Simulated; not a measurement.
# La15AsO24 at 3 levels of theory: results, times and hardware

The system is a supercell of composition La15AsO24 with a charge of +1 per cell. A run at the HSE06 level (40 atoms, 1×1×1 shifted k mesh) finished in 2.2 min, on 8 threads of an Intel Xeon 6975P-C (Granite Rapids), building on an earlier run. Every run below took under five minutes.

Cell: 40 atoms, edges of 7.881, 7.881 and 12.376 Å, angles of 90°, 90° and 120°, 16.64 Å³ per atom. Single points with forces, run with an electronic-structure code. Settings: a 1×1×1 shifted k mesh; spin-polarised; total moment held. Each one ran with 8 threads of an Intel Xeon 6975P-C (Granite Rapids).

| Method | Basis | Gap (eV) | Largest force (eV/Å) | Net moment (μB) | Wall time | Notes |
| --- | --- | --- | --- | --- | --- | --- |
| PBE | PAW (an earlier set), 550 eV | 0.76 | 0.023 | 1.00 | 12 s |  |
| r²SCAN | PAW (an earlier set), 500 eV | 1.31 | 0.520 | 1.00 | 16 s |  |
| HSE06 | PAW (an earlier set), 420 eV | 2.16 | 0.662 | 1.00 | 2.2 min | started from an earlier run; also populations, field gradients and analysis of states |

No ratio to PBE is drawn for r²SCAN or HSE06, since the runs differ in settings.

The HSE06 run was launched with `dft run input.yaml --threads 8 --pin off --max-ram 19783MiB --backend cpu --events-out ev --progress --plain --runs-dir out`.

Each time is the wall time of a single run on a host shared with other jobs, which makes it rough. The times of the program are those of a development build of December 2026. With spin, its times can include a search for a lower state. Gaps lie between the cell's highest filled and lowest empty level on the k mesh. The 1×1×1 mesh is coarse, and a denser one would cost more. The results hold for the settings shown, and need not be converged.
